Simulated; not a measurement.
# Timings for BSi4H10O2Cl: PBE, CCSD(T) and more

BSi4H10O2Cl has 18 atoms, and is taken here as neutral and with spin multiplicity 1. A run at the CCSD(T)/def2-TZVPP level (443 basis functions) needed 17 s, on one NVIDIA H100 GPU and 4 threads of an AMD EPYC 7R13 (Zen 3). Every run below took under a minute.

Neighbour distances include: Si–Si 2.34 to 2.35 Å, B–Cl 1.78 Å, Si–O 1.68 Å, B–O 1.34 to 1.36 Å. The geometry need not be a minimum. Single points, run with an electronic-structure code. Hardware for each run: one NVIDIA H100 GPU and 4 threads of an AMD EPYC 7R13 (Zen 3).

| Method | Basis | Energy (hartree) | Correlation energy (hartree) | HOMO–LUMO gap (eV) | Wall time | Notes |
| --- | --- | --- | --- | --- | --- | --- |
| BLYP-D4 | def2-TZVPP (443 functions) | −1799.76826 | – | – | 4.1 s |  |
| PBE-D4 | def2-TZVPP (443 functions) | −1798.81386 | – | – | 4.8 s |  |
| B97M-V | def2-TZVPP (443 functions) | −1799.35751 | – | – | 6.0 s |  |
| r²SCAN-D4 | def2-TZVPP (443 functions) | −1799.57822 | – | – | 3.7 s |  |
| B3LYP-D4 | def2-TZVPP (443 functions) | −1799.94051 | – | – | 3.9 s |  |
| PBE0-D4 | def2-TZVPP (443 functions) | −1798.97724 | – | 6.75 | 4.3 s |  |
| ωB97M-V | def2-TZVPP (443 functions) | −1799.61666 | – | – | 4.1 s |  |
| B2PLYP | def2-TZVPP (443 functions) | −1799.05567 | – | – | 4.4 s | 28 frozen orbitals |
| MP2 | def2-QZVPP (821 functions) | −1797.20281 | −1.35314 | – | 7.0 s | 28 frozen orbitals |
| RPA@PBE | def2-TZVPP (443 functions) | −1797.84912 | −2.17324 | – | 5.0 s | 28 frozen orbitals |
| CCSD(T) | def2-TZVPP (443 functions) | −1797.19615 | −1.40299 | – | 17 s | 28 frozen orbitals |

No ratio to PBE-D4/def2-TZVPP is drawn for the higher levels, because of different settings or a GPU on a shared host.

The CCSD(T)/def2-TZVPP run was launched with `dft run in.yaml --threads 4 --pin off --events-out ev --progress --plain --max-ram 66560MiB --backend cuda --devices 0, --max-vram 37GiB`.

Times are wall-clock times, each measured once on a shared host, where other jobs can slow it. Other jobs may have used the GPU too. The program was a development build of December 2026, and later builds may differ in speed. Unless noted, its times include a search for a lower state from other starts. Results belong to these settings; their convergence is not shown here.
